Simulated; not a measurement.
# How long does PBE0 take for Al3Sb3?

Al3Sb3 has 6 atoms, and is taken here with a charge of −1 and with spin multiplicity 2. A run at the PBE0-D4/def2-TZVPD level (297 basis functions) took 38 s, on 4 threads of an Arm Neoverse V1. Every run below took under a minute.

Neighbour distances: Sb–Sb 2.87 Å, Al–Sb 2.64 to 3.06 Å, Al–Al 2.69 Å. Single points, run with an electronic-structure code. Settings: def2-TZVPD (297 functions); unrestricted; no search from other starts; core potential. Each one ran with 4 threads of an Arm Neoverse V1.
- PBE-D4 (started from an earlier run): 16 s; energy −1447.90075 hartree
- PBE0-D4: 38 s; energy −1447.98747 hartree

No cost ratio is given, since the runs differ in settings. The highest filled level lies above zero in at least one run, where the extra charge is then held only by the finite basis.

The PBE0-D4 run was launched with `dft run in.yaml --threads 4 --pin off --events-out ev --progress --plain --max-ram 4787MiB`.

Each time is the wall time of a single run on a shared host, where other jobs can slow it. The program was a development build of December 2026, and later builds may differ in speed. Results belong to these settings; their convergence is not shown here.
